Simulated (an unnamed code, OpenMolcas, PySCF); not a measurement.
# Si2H3F3 at 18 levels of theory: results, times and hardware

Si2H3F3 has 8 atoms, and is taken here as neutral and with spin multiplicity 1. A run at the CCSD(T)/def2-TZVPP level (219 basis functions) needed 8.5 s in the unnamed code, on one NVIDIA H100 GPU and 4 threads of an AMD EPYC 7R13 (Zen 3).

Neighbour distances: Si–Si 2.33 Å, Si–F 1.58 Å, Si–H 1.48 Å. The geometry need not be a minimum. Single points, computed with the unnamed code.

| Method | Basis | Energy (hartree) | Correlation energy (hartree) | HOMO–LUMO gap (eV) | Wall time | Hardware | Notes |
| --- | --- | --- | --- | --- | --- | --- | --- |
| BLYP-D4 | def2-TZVPP (219 functions) | −880.66148 | – | – | 1.1 s | 4 threads, AMD EPYC 7R13 (Zen 3) |  |
| PBE-D4 | def2-TZVPP (219 functions) | −880.09330 | – | – | 1.1 s | 4 threads, AMD EPYC 7R13 (Zen 3) |  |
| B97M-V | def2-TZVPP (219 functions) | −880.42274 | – | – | 3.6 s | 4 threads, AMD EPYC 7R13 (Zen 3) |  |
| r²SCAN-D4 | def2-TZVPP (219 functions) | −880.50700 | – | – | 1.9 s | 4 threads, AMD EPYC 7R13 (Zen 3) |  |
| B3LYP-D4 | def2-TZVPP (219 functions) | −880.73255 | – | – | 1.4 s | 4 threads, AMD EPYC 7R13 (Zen 3) |  |
| PBE0-D4 | def2-TZVPP (219 functions) | −880.15101 | – | 9.08 | 1.8 s | 4 threads, AMD EPYC 7R13 (Zen 3) |  |
| ωB97M-V | def2-TZVPP (219 functions) | −880.56336 | – | – | 4.0 s | 4 threads, AMD EPYC 7R13 (Zen 3) |  |
| B2PLYP | def2-TZVPP (219 functions) | −880.28535 | – | – | 3.2 s | 4 threads, AMD EPYC 7R13 (Zen 3) | 13 frozen orbitals |
| MP2 | def2-QZVPP (401 functions) | −879.41246 | −1.07653 | – | 7.5 s | 1 × NVIDIA H100 + 4 threads, AMD EPYC 7R13 (Zen 3) | 13 frozen orbitals |
| RPA@PBE | def2-TZVPP (219 functions) | −879.77887 | −1.54962 | – | 2.9 s | 4 threads, AMD EPYC 7R13 (Zen 3) | 13 frozen orbitals |
| CCSD(T) | def2-TZVPP (219 functions) | −879.34404 | −1.04158 | – | 8.5 s | 1 × NVIDIA H100 + 4 threads, AMD EPYC 7R13 (Zen 3) | 13 frozen orbitals |

At the same numerical settings on the same kind of machine, ωB97M-V/def2-TZVPP took about 3.8 times as long as PBE-D4/def2-TZVPP, B2PLYP/def2-TZVPP about 3.0 times and RPA@PBE/def2-TZVPP about 2.8 times. No ratio to PBE-D4/def2-TZVPP is drawn for MP2/def2-QZVPP or CCSD(T)/def2-TZVPP, since the runs differ in hardware or settings.

Neighbour distances: Si–Si 2.33 Å, Si–F 1.58 Å, Si–H 1.48 Å. Single points, run with OpenMolcas 26.06. Settings: cc-pVDZ (93 functions). Hardware for each run: 1 thread of an AMD EPYC 7R43 (Zen 3).

| Method | Energy (hartree) | Correlation energy (hartree) | HOMO–LUMO gap (eV) | Dipole (D) | Notes |
| --- | --- | --- | --- | --- | --- |
| PBE | −879.89211 | – | 7.08 | 1.87 | also forces |
| r²SCAN | −880.31160 | – | 7.69 | 1.97 | also forces |
| HF | −878.10961 | – | 15.79 | 2.44 | also forces |
| B3LYP | −880.52250 | – | 8.88 | 2.06 | also forces |
| B2PLYP | −880.01891 | – | – | – | 13 frozen orbitals |
| MP2 | −878.85912 | −0.74951 | – | – | 13 frozen orbitals |
| CCSD(T) | −878.90573 | −0.79613 | – | – | 13 frozen orbitals |

MP2 gives 94 % of the correlation energy of CCSD(T).

The geometry is the same as just above. Single points with forces, run with PySCF 2.14.0. Each run used 1 thread of an Intel Xeon at 2.7 GHz.

| Method | Basis | Energy (hartree) | HOMO–LUMO gap (eV) | Dipole (D) |
| --- | --- | --- | --- | --- |
| BP86 | def2-TZVP (185 functions) | −880.72098 | 6.96 | 1.92 |
| TPSS | 6-311+G** (144 functions) | −880.67322 | 7.40 | 2.25 |
| HF | def2-SVP (93 functions) | −877.68664 | 15.90 | 2.28 |
| PBE0 | def2-SVP (93 functions) | −879.54297 | 9.31 | 1.97 |

Neighbour distances at the start: Si–Si 2.22 Å, Si–F 1.59 Å, Si–H 1.46 Å. Geometry optimisations, computed with the unnamed code.

| Method | Basis | Energy (hartree) | Dipole (D) | Wall time | Hardware |
| --- | --- | --- | --- | --- | --- |
| PBE | STO-3G (36 functions) | −868.70079 | 0.77 | 17 s | 1 thread, Intel Xeon Platinum 8488C (Sapphire Rapids) |
| r²SCAN | 6-31G (59 functions) | −880.12871 | 3.90 | 32 s | 1 thread, Arm Neoverse V1 |
| B3LYP-D4 | 6-31G* (89 functions) | −880.51254 | 1.99 | 49 s | 1 thread, Arm Neoverse N1 |

No ratio to PBE/STO-3G is drawn for r²SCAN/6-31G or B3LYP-D4/6-31G*, since the runs differ in hardware and settings.

The CCSD(T)/def2-TZVPP run was launched with `dft run in.yaml --threads 4 --pin off --events-out ev --progress --plain --max-ram 66560MiB --backend cuda --devices 0, --max-vram 37GiB`.

Times are wall-clock times, each measured once on a host shared with other jobs, which makes it rough. Other jobs may have used the GPU too. The unnamed code was a development build of December 2026, and later builds may differ in speed. Unless noted, its times include a search for a lower state from other starts. The results hold for the settings shown, and need not be converged.
